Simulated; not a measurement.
# Timings for Li6Al4: PBE, CCSD(T) and more

Li6Al4 has 10 atoms, and is taken here with a charge of −1 and with spin multiplicity 2. A run at the CCSD(T)/def2-SVPD level (168 basis functions) finished in 2.5 min, on 4 threads of an Arm Neoverse V1, building on an earlier run. Every run below took under five minutes.

Neighbour distances: Al–Al 2.65 to 2.82 Å, Li–Al 2.61 to 2.97 Å, Li–Li 3.06 to 3.16 Å. Single points, run with an electronic-structure code. Settings: unrestricted; no search from other starts; started from an earlier run. Each one ran with 4 threads of an Arm Neoverse V1.

| Method | Basis | Energy (hartree) | Correlation energy (hartree) | Wall time | Notes |
| --- | --- | --- | --- | --- | --- |
| LDA | def2-TZVPD (274 functions) | −1010.05610 | – | 6.0 s |  |
| PBE-D4 | def2-TZVPD (274 functions) | −1014.37137 | – | 14 s | also forces |
| r²SCAN-D4 | def2-TZVPD (274 functions) | −1014.88802 | – | 67 s |  |
| PBE0-D4 | def2-TZVPD (274 functions) | −1014.46706 | – | 31 s |  |
| B2PLYP | def2-TZVPD (274 functions) | −1014.48034 | – | 31 s | 20 frozen orbitals |
| MP2 | def2-TZVPD (274 functions) | −1013.05847 | −0.64829 | 41 s | 20 frozen orbitals |
| CCSD(T) | def2-SVPD (168 functions) | −1012.53309 | −0.48706 | 2.5 min | 20 frozen orbitals |

No ratio to PBE-D4/def2-TZVPD is drawn for the higher levels, since the runs differ in settings. The highest filled level lies above zero in at least one run, where the extra charge is then held only by the finite basis. ⟨S²⟩ of the unrestricted determinant reaches 1.76, against 0.75 for a pure spin state. The T1 diagnostic reaches 0.073, so coupled cluster is less dependable here than usual.

The CCSD(T)/def2-SVPD run was launched with `dft run in.yaml --threads 4 --pin off --events-out ev --progress --plain --max-ram 4787MiB`.

Each time is the wall time of a single run on a shared host, where other jobs can slow it. The program was a development build of December 2026, and later builds may differ in speed. Results belong to these settings; their convergence is not shown here.
